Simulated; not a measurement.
# What r²SCAN and CCSD(T) cost for C4H6ClN

C4H6ClN (SMILES CC(C#N)CCl) has 12 atoms, and is taken here as neutral and with spin multiplicity 1. A run at the CCSD(T)/def2-SVP level (118 basis functions) took 29 s, on 2 threads of an Intel Xeon at 2.5 GHz (Skylake/Cascade Lake).

Neighbour distances: C–Cl 1.80 Å, C–N 1.16 Å, C–C 1.47 to 1.54 Å, C–H 1.10 Å. Single points, run with an electronic-structure code. Hardware for each run: 2 threads of an Intel Xeon at 2.5 GHz (Skylake/Cascade Lake).
- MP2 (def2-TZVPP, 281 functions; 10 frozen orbitals): 21 s; energy −670.04456 hartree, correlation energy −1.04394 hartree
- CCSD(T) (def2-SVP, 118 functions; 10 frozen orbitals): 29 s; energy −669.52607 hartree, correlation energy −0.92071 hartree

No cost ratio is given, since the runs differ in settings.

Another geometry was used too. Neighbour distances: C–Cl 1.79 Å, C–N 1.14 Å, C–C 1.45 to 1.53 Å, C–H 1.09 to 1.10 Å. Single point, computed with an electronic-structure code. Settings: def2-SVP (118 functions); no search from other starts. r²SCAN-D4 took 4.2 s on 2 threads of an Intel Xeon at 2.5 GHz (Skylake/Cascade Lake). Result: energy −670.51275 hartree, HOMO–LUMO gap 7.43 eV.

The CCSD(T)/def2-SVP run was launched with `dft run input.yaml --threads 2 --pin off --max-ram 5220MiB --events-out events.jsonl --progress --plain --runs-dir runs`.

Each time is the wall time of a single run on a shared host, where other jobs can slow it. The times of the program are those of a development build of December 2026. Unless noted, its times include a search for a lower state from other starts. The results hold for the settings shown, and need not be converged.
